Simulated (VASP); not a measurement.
TlI2Br: results and run times by method

The system is a crystal of composition TlI2Br. A run at the r²SCAN level (8 atoms, 3×3×3 k mesh) finished in 4.2 min in VASP, with 1 MPI rank on an Intel Xeon (Emerald Rapids).

Cell: 8 atoms, space group I4/mcm, edges of 7.161 Å, angles of 107.3°, 107.3° and 114°, 35.16 Å³ per atom. Single points with forces and stress, computed with VASP 6.6.1. Settings: a 3×3×3 k mesh.

Method    Basis                      Gap (eV)  Pressure (GPa)  Largest force (eV/Å)  Wall time  Hardware                                               Notes
RPBE+SOC  PAW (Br, I, Tl_d), 520 eV  –         6.2             1.416                 15 min     1 MPI rank, Intel Xeon Platinum 8259CL (Cascade Lake)  noncollinear spin; also populations
r²SCAN    PAW (Br, I, Tl_d), 550 eV  none      4.1             1.346                 4.2 min    1 MPI rank, Intel Xeon (Emerald Rapids)                no spin polarisation

No cost ratio is given, since the runs differ in hardware and settings. The forces show that the atoms are well away from equilibrium. The time of r²SCAN includes a first step with PBE, which took 62 s.

Each step of the r²SCAN run was launched with:
    mpirun -np 1 vasp_std > vasp.out

Each time is the wall time of a single run on a host shared with other jobs, which makes it rough. Results belong to these settings; their convergence is not shown here.
